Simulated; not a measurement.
What PBE and PBE0 cost for C6H6Cl2O4Ti

C6H6Cl2O4Ti has 19 atoms, and is taken here as neutral and with spin multiplicity 3, which need not be its ground state. A run at the PBE0-D4/def2-SVP level (237 basis functions) finished in 64 s, on 4 threads of an Arm Neoverse V1. Every run below took under five minutes.

Neighbour distances include: Ti–Cl 2.23 Å, Ti–O 1.96 to 2.10 Å, C–O 1.26 to 1.28 Å, C–C 1.40 to 1.42 Å. Single points, computed with an electronic-structure code. Settings: def2-SVP (237 functions); unrestricted; no search from other starts. Hardware for each run: 4 threads of an Arm Neoverse V1.

Method     Energy (hartree)  Wall time  Notes
PBE-D4     −2301.23387       37 s       started from an earlier run
r²SCAN-D4  −2302.04532       1.8 min    started from an earlier run
PBE0-D4    −2301.29291       64 s

No ratio to PBE-D4 is drawn for r²SCAN-D4 or PBE0-D4, because of different settings or a start from an earlier run.

The PBE0-D4 run was launched with:
    dft run in.yaml --threads 4 --pin off --events-out ev --progress --plain --max-ram 6963MiB

Times are wall-clock times, each measured once on a shared host, where other jobs can slow it. The times of the program are those of a development build of December 2026. Results belong to these settings; their convergence is not shown here.
